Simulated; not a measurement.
# Timings for Zr31O63Cl: PBE, HSE06 and more

The system is a supercell of composition Zr31O63Cl with a charge of −2 per cell. A run at the HSE06 level (95 atoms, 1×1×1 k mesh) needed 7.1 min, on 8 threads of an Arm Neoverse V2, building on an earlier run.

Cell: 95 atoms, edges of 10.241, 10.241 and 10.568 Å, angles of 90°, 11.67 Å³ per atom. Single points with forces, run with an electronic-structure code. Settings: a 1×1×1 k mesh; spin-polarised; total moment held. Each one ran with 8 threads of an Arm Neoverse V2.

| Method | Basis | Gap (eV) | Largest force (eV/Å) | Net moment (μB) | Wall time | Notes |
| --- | --- | --- | --- | --- | --- | --- |
| PBE | PAW (an earlier set), 420 eV | 0.79 | 0.033 | 1.00 | 9.7 s | started from an earlier run |
| r²SCAN | PAW (an earlier set), 500 eV | 1.26 | 0.346 | 1.00 | 47 s |  |
| HSE06 | PAW (an earlier set), 420 eV | 2.32 | 0.629 | 1.00 | 7.1 min | started from an earlier run; also populations, field gradients and analysis of states |

No ratio to PBE is drawn for r²SCAN or HSE06, since the runs differ in settings. The gap is 1.53 eV wider with HSE06 than with PBE.

The HSE06 run was launched with `dft run input.yaml --threads 8 --pin off --max-ram 19783MiB --backend cpu --events-out ev --progress --plain --runs-dir out`.

Times are wall-clock times, each measured once on a host shared with other jobs, which makes it rough. The times of the program are those of a development build of December 2026. With spin, its times can include a search for a lower state. Gaps lie between the cell's highest filled and lowest empty level on the k mesh. Results belong to these settings; their convergence is not shown here.
